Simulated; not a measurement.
# Timings for BeGa32Sb32: PBEsol and HSE06

The system is a supercell of composition BeGa32Sb32. A run at the HSE06 level (65 atoms, 1×1×1 shifted k mesh) finished in 84 s, on one NVIDIA GB300 GPU and 8 threads of an Arm Neoverse V2. Every run below took under five minutes.

Cell: 65 atoms, edges of 12.227 Å, angles of 90°, 28.12 Å³ per atom. Single point with forces, populations and analysis of states, computed with an electronic-structure code. Settings: plane waves to 420 eV with PAW; a 1×1×1 shifted k mesh; no spin polarisation; symmetry off. HSE06 took 84 s on one NVIDIA GB300 GPU and 8 threads of an Arm Neoverse V2. Result: largest force 0.217 eV/Å.

At one k point in this cell, the results of HSE06 may be off.

Starting cell: 65 atoms, edges of 12.227 Å, angles of 90°, 28.12 Å³ per atom. Its atoms' positions may differ from those above. Relaxation of the atoms, computed with an electronic-structure code. Further output: populations. Settings: plane waves to 420 eV with PAW; a 1×1×1 shifted k mesh; no spin polarisation; symmetry off. PBEsol took 25 s on one NVIDIA GB300 GPU and 8 threads of an Arm Neoverse V2. Result: gap 0.71 eV.

The HSE06 run was launched with `dft run in.yaml --threads 8 --pin off --max-ram 118750MiB --runs-dir r --events-out ev --progress --plain --backend cuda --devices 0,`.

Each time is the wall time of a single run on a host shared with other jobs, which makes it rough. Other jobs may have used the GPU too. The program was a development build of December 2026, and later builds may differ in speed. Gaps lie between the cell's highest filled and lowest empty level on the k mesh. The results hold for the settings shown, and need not be converged.
